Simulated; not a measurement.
How long does CCSD(T) take for C6H18N3NbO?

C6H18N3NbO (SMILES C[N](C)[Nb](=[O])([N](C)C)[N](C)C) has 29 atoms, and is taken here as neutral and with spin multiplicity 1. A run at the CCSD(T)/def2-TZVPP level (618 basis functions) finished in 1.8 min, on one NVIDIA H100 GPU and 11 threads of an AMD EPYC 7R13 (Zen 3). Every run below took under five minutes.

Neighbour distances: Nb–O 1.71 Å, Nb–N 1.99 Å, C–N 1.44 Å, C–H 1.09 to 1.10 Å. Single points, computed with an electronic-structure code. Settings: core potential. Each one ran with one NVIDIA H100 GPU and 11 threads of an AMD EPYC 7R13 (Zen 3).

Method      Basis                        Energy (hartree)  Correlation energy (hartree)  HOMO–LUMO gap (eV)  Dipole (D)  Wall time  Notes
LDA         def2-TZVPP (618 functions)   −532.03874        –                             3.54                –           2.9 s
revPBE-D4   def2-TZVPP (618 functions)   −536.25069        –                             3.61                –           2.7 s
B97M-V      def2-TZVPP (618 functions)   −536.23711        –                             4.07                –           3.9 s
r²SCAN-D4   def2-TZVPP (618 functions)   −536.03689        –                             3.95                3.30        3.5 s      also forces
HSE06-D4    def2-TZVPP (618 functions)   −535.67784        –                             4.83                –           3.0 s
PBE0-D4     def2-TZVPP (618 functions)   −535.70678        –                             5.59                –           2.6 s
r²SCAN0-D4  def2-TZVPP (618 functions)   −535.92010        –                             5.85                –           3.1 s
B2PLYP      def2-TZVPP (618 functions)   −535.78263        –                             –                   –           4.4 s      10 frozen orbitals
MP2         def2-QZVPP (1191 functions)  −535.18459        −2.60760                      –                   –           8.0 s      10 frozen orbitals
RPA@PBE     def2-TZVPP (618 functions)   −536.23654        −3.83341                      –                   –           5.5 s      10 frozen orbitals
CCSD(T)     def2-TZVPP (618 functions)   −535.14022        −2.59051                      –                   –           1.8 min    10 frozen orbitals

No ratio to LDA/def2-TZVPP is drawn for the higher levels, because of different settings or a GPU on a shared host.

The CCSD(T)/def2-TZVPP run was launched with:
    dft run in.yaml --threads 11 --pin off --events-out ev --progress --plain --max-ram 110592MiB --backend cuda --devices 0, --max-vram 75GiB

Each time is the wall time of a single run on a host shared with other jobs, which makes it rough. The times of the program are those of a development build of December 2026. Unless noted, its times include a search for a lower state from other starts. Results belong to these settings; their convergence is not shown here.
